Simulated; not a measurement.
The cost of calculations on C3H9GeNO

C3H9GeNO (SMILES C[CH]([GeH3])C(N)=O) has 15 atoms, and is taken here as neutral and with spin multiplicity 1. A run at the CCSD(T)/def2-SVP level (147 basis functions) took 39 s, on 4 threads of an Arm Neoverse V1. Every run below took under a minute.

Neighbour distances include: Ge–C 2.00 Å, C–O 1.22 Å, C–N 1.37 Å, C–C 1.52 to 1.53 Å. Single points, run with an electronic-structure code. Hardware for each run: 4 threads of an Arm Neoverse V1.

Method   Basis                       Energy (hartree)  Correlation energy (hartree)  Wall time  Notes
MP2      def2-TZVPP (329 functions)  −2324.84884       −1.21327                      9.3 s      14 frozen orbitals
CCSD(T)  def2-SVP (147 functions)    −2324.17171       −1.08449                      39 s       14 frozen orbitals

No ratio is drawn from the two times, since the runs differ in settings.

Another geometry was used too. Neighbour distances include: Ge–C 1.99 Å, C–O 1.22 Å, C–N 1.35 Å, C–C 1.50 to 1.53 Å. Single point, computed with an electronic-structure code. Settings: def2-SVP (147 functions); no search from other starts. r²SCAN-D4 took 2.5 s on 4 threads of an Arm Neoverse V1. Result: energy −2326.13372 hartree.

The CCSD(T)/def2-SVP run was launched with:
    dft run input.yaml --threads 4 --pin off --max-ram 7830MiB --events-out events.jsonl --progress --plain --runs-dir runs

Each time is the wall time of a single run on a shared host, where other jobs can slow it. The program was a development build of December 2026, and later builds may differ in speed. Unless noted, its times include a search for a lower state from other starts. Results belong to these settings; their convergence is not shown here.
